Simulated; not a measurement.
# The cost of calculations on Li5F6

Li5F6 has 11 atoms, and is taken here as neutral and with spin multiplicity 2. A run at the CCSD(T)/def2-SVP level (129 basis functions) finished in 2.9 min, on 4 threads of an Intel Xeon 6975P-C (Granite Rapids), building on an earlier run.

Neighbour distances: Li–F 1.73 to 1.88 Å, Li–Li 2.45 to 3.17 Å. Single points, run with an electronic-structure code. Settings: unrestricted; no search from other starts; started from an earlier run. Each run used 4 threads of an Intel Xeon 6975P-C (Granite Rapids).

| Method | Basis | Energy (hartree) | Correlation energy (hartree) | Dipole (D) | Wall time | Notes |
| --- | --- | --- | --- | --- | --- | --- |
| PBE-D4 | def2-TZVP (256 functions) | −636.80778 | – | 2.99 | 6.0 s | also forces |
| B97M-V | def2-TZVP (256 functions) | −637.37356 | – | – | 17 s |  |
| r²SCAN-D4 | def2-TZVP (256 functions) | −637.21278 | – | – | 17 s |  |
| HF | def2-TZVP (256 functions) | −634.63720 | – | – | 12 s |  |
| PBE0-D4 | def2-TZVP (256 functions) | −636.78188 | – | – | 18 s |  |
| r²SCAN0-D4 | def2-TZVP (256 functions) | −637.09316 | – | – | 26 s |  |
| MP2 | def2-TZVP (256 functions) | −636.35856 | −1.72136 | – | 9.5 s | 6 frozen orbitals |
| CCSD(T) | def2-SVP (129 functions) | −635.10390 | −1.21069 | – | 2.9 min | 6 frozen orbitals |

No ratio to PBE-D4/def2-TZVP is drawn for the higher levels, since the runs differ in settings. The T1 diagnostic reaches 0.051, so coupled cluster is less dependable here than usual.

The CCSD(T)/def2-SVP run was launched with `dft run in.yaml --threads 4 --pin off --events-out ev --progress --plain --max-ram 4787MiB`.

Times are wall-clock times, each measured once on a shared host, where other jobs can slow it. The times of the program are those of a development build of December 2026. Results belong to these settings; their convergence is not shown here.
